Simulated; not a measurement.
C2HPSi: results and run times by method

C2HPSi (SMILES C#C[Si]#P) has 5 atoms, and is taken here as neutral and with spin multiplicity 3, which need not be its ground state. A run at the r²SCAN-D4/def2-SVP level (69 basis functions) needed 2.3 s, on 1 thread of an Intel Xeon 6975P-C (Granite Rapids). Every run below took under ten seconds.

Neighbour distances: Si–P 2.13 Å, Si–C 1.85 Å, C–C 1.21 Å, C–H 1.05 Å. Single points, computed with an electronic-structure code. Settings: unrestricted. Hardware for each run: 1 thread of an Intel Xeon 6975P-C (Granite Rapids).

Method     Basis                    Energy (hartree)  Wall time  Notes
r²SCAN-D4  def2-SVP (69 functions)  −707.14082        2.3 s      no search from other starts
HF         STO-3G (29 functions)    −697.73089        0.95 s

No ratio is drawn from the two times, since the runs differ in settings. ⟨S²⟩ of the unrestricted determinant reaches 2.62, against 2.00 for a pure spin state.

The r²SCAN-D4/def2-SVP run was launched with:
    dft run input.yaml --threads 1 --pin off --max-ram 2610MiB --events-out events.jsonl --progress --plain --runs-dir runs

Each time is the wall time of a single run on a host shared with other jobs, which makes it rough. The program was a development build of December 2026, and later builds may differ in speed. Unless noted, its times include a search for a lower state from other starts. The results hold for the settings shown, and need not be converged.
